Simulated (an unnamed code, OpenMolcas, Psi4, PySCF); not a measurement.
# C2HF at 20 levels of theory: results, times and hardware

C2HF (SMILES C#CF) has 4 atoms, and is taken here as neutral and with spin multiplicity 1. A run at the CCSD(T)/cc-pVTZ level (104 basis functions) needed 14 s in the unnamed code, on 1 thread of an Arm Neoverse V2.

Neighbour distances: C–F 1.27 Å, C–C 1.19 Å, C–H 1.06 Å. Single points, computed with the unnamed code.

| Method | Basis | Energy (hartree) | Correlation energy (hartree) | HOMO–LUMO gap (eV) | Wall time | Hardware | Notes |
| --- | --- | --- | --- | --- | --- | --- | --- |
| BLYP | cc-pVTZ (104 functions) | −176.58392 | – | 7.19 | 2.6 s | 1 thread, Arm Neoverse V2 |  |
| PBE | cc-pVTZ (104 functions) | −176.41895 | – | 7.33 | 2.7 s | 1 thread, Arm Neoverse V2 |  |
| r²SCAN | cc-pVTZ (104 functions) | −176.52079 | – | 8.15 | 4.8 s | 1 thread, Arm Neoverse V2 |  |
| HF | cc-pVTZ (104 functions) | −175.71344 | – | 15.53 | 1.4 s | 1 thread, Arm Neoverse V2 |  |
| B3LYP | cc-pVTZ (104 functions) | −176.61423 | – | 9.15 | 2.8 s | 1 thread, Arm Neoverse V2 |  |
| HSE06 | cc-pVTZ (104 functions) | −176.41023 | – | 8.99 | 3.0 s | 1 thread, Arm Neoverse V2 |  |
| ωB97M-V | cc-pVTZ (104 functions) | −176.55814 | – | 13.66 | 17 s | 1 thread, Arm Neoverse V2 |  |
| PBE-QIDH | cc-pVTZ (104 functions) | −176.39180 | – | – | 4.2 s | 1 thread, Arm Neoverse V2 | 3 frozen orbitals |
| MP2 | cc-pVTZ (104 functions) | −176.26318 | −0.54973 | – | 1.6 s | 1 thread, Arm Neoverse V2 | 3 frozen orbitals |
| RPA@PBE | cc-pVTZ (104 functions) | −176.52648 | −0.84394 | – | 4.8 s | 1 thread, Arm Neoverse V2 | 3 frozen orbitals |
| CCSD(T) | cc-pVTZ (104 functions) | −176.29400 | −0.58056 | – | 14 s | 1 thread, Arm Neoverse V2 | 3 frozen orbitals |
| CCSDT | STO-3G (16 functions) | −173.48654 | −0.18405 | – | 0.38 s | 1 thread, Intel Xeon Platinum 8259CL (Cascade Lake) | 3 frozen orbitals |
| CCSDT(Q) | STO-3G (16 functions) | −173.48809 | −0.18560 | – | 0.40 s | 1 thread, Intel Xeon Platinum 8259CL (Cascade Lake) | 3 frozen orbitals |
| CCSDTQ | STO-3G (16 functions) | −173.48815 | −0.18565 | – | 9.0 s | 1 thread, Intel Xeon Platinum 8259CL (Cascade Lake) | 3 frozen orbitals |
| full CI | STO-3G (16 functions) | −173.48818 | – | – | 11 s | 1 thread, Intel Xeon Platinum 8259CL (Cascade Lake) | 3 frozen orbitals |

On like hardware and at like settings, PBE-QIDH/cc-pVTZ took about 1.6 times as long as PBE/cc-pVTZ, MP2/cc-pVTZ about 0.60 times and RPA@PBE/cc-pVTZ about 1.8 times. A ratio under one can come from fewer iterations or a quieter host. No ratio to PBE/cc-pVTZ is drawn for some of the others, since the runs differ in hardware or settings. MP2/cc-pVTZ gives 95 % of the correlation energy of CCSD(T)/cc-pVTZ.

The geometry is the same as above. Single points, run with Psi4 1.11. Settings: cc-pVTZ (104 functions). Each run used 1 thread of an Intel Xeon at 2.5 GHz (Skylake/Cascade Lake).

| Method | Energy (hartree) | Correlation energy (hartree) | HOMO–LUMO gap (eV) | Dipole (D) | Notes |
| --- | --- | --- | --- | --- | --- |
| PBE | −176.41895 | – | 7.33 | 0.36 |  |
| r²SCAN | −176.52079 | – | 8.14 | 0.42 |  |
| HF | −175.71344 | – | 15.53 | 0.82 | also forces |
| PBE0 | −176.41847 | – | 9.78 | 0.52 | also forces |
| DSD-PBEP86 | −176.34176 | – | – | – | 3 frozen orbitals; density fitting for correlation |
| MP2 | −176.26318 | −0.54973 | – | – | 3 frozen orbitals |
| MP3 | −176.26630 | −0.55286 | – | – | 3 frozen orbitals |
| CCSD(T) | −176.29400 | −0.58056 | – | – | 3 frozen orbitals |

MP2 gives 95 % of the correlation energy of CCSD(T).

The geometry is the same as above. Single points, run with PySCF 2.14.0.

| Method | Basis | Energy (hartree) | Correlation energy (hartree) | HOMO–LUMO gap (eV) | Dipole (D) | Hardware | Notes |
| --- | --- | --- | --- | --- | --- | --- | --- |
| PBE | cc-pVTZ (104 functions) | −176.41895 | – | 7.33 | 0.36 | 1 thread, Arm Neoverse V1 |  |
| r²SCAN | cc-pVTZ (104 functions) | −176.52079 | – | 8.14 | 0.42 | 1 thread, Arm Neoverse V1 |  |
| B3LYP | cc-pVTZ (104 functions) | −176.61423 | – | 9.15 | 0.53 | 1 thread, Arm Neoverse V1 |  |
| B2PLYP | cc-pVTZ (104 functions) | −176.49420 | – | – | – | 1 thread, Arm Neoverse V1 | 3 frozen orbitals |
| MP2 | STO-6G (16 functions) | −175.13486 | −0.16240 | – | – | 1 thread, Arm Neoverse V1 | 3 frozen orbitals |
| CISD | STO-6G (16 functions) | −175.14171 | −0.16926 | – | – | 1 thread, Arm Neoverse V1 | 3 frozen orbitals |
| CCSD(T) | cc-pVTZ (104 functions) | −176.29400 | −0.58056 | – | – | 1 thread, Arm Neoverse V1 | 3 frozen orbitals |
| CCSDTQ | STO-6G (16 functions) | −175.16010 | −0.18765 | – | – | 1 thread, AMD EPYC 7R43 (Zen 3) | 3 frozen orbitals |

The geometry is the same as above. Single points, run with OpenMolcas 26.06. Settings: cc-pVTZ (104 functions). Hardware for each run: 1 thread of an AMD EPYC 9R45 (Zen 5).

| Method | Energy (hartree) | Correlation energy (hartree) | HOMO–LUMO gap (eV) | Dipole (D) | Notes |
| --- | --- | --- | --- | --- | --- |
| PBE | −176.41895 | – | 7.33 | 0.36 | also forces |
| r²SCAN | −176.52079 | – | 8.14 | 0.42 | also forces |
| HF | −175.71344 | – | 15.53 | 0.82 | also forces |
| B3LYP | −176.61423 | – | 9.15 | 0.53 | also forces |
| B2PLYP | −176.49420 | – | – | – | 3 frozen orbitals |
| MP2 | −176.26318 | −0.54973 | – | – | 3 frozen orbitals |
| CCSD(T) | −176.29400 | −0.58056 | – | – | 3 frozen orbitals; Cholesky decomposition |

The CCSD(T)/cc-pVTZ (unnamed code) run was launched with `dft run job.yaml --threads 1 --pin off --max-ram 3480MiB --events-out events.jsonl --progress --plain --runs-dir runs`.

Times are wall-clock times, each measured once on a host shared with other jobs, which makes it rough. The times of the unnamed code are those of a development build of December 2026. Unless noted, its times include a search for a lower state from other starts. The results hold for the settings shown, and need not be converged.
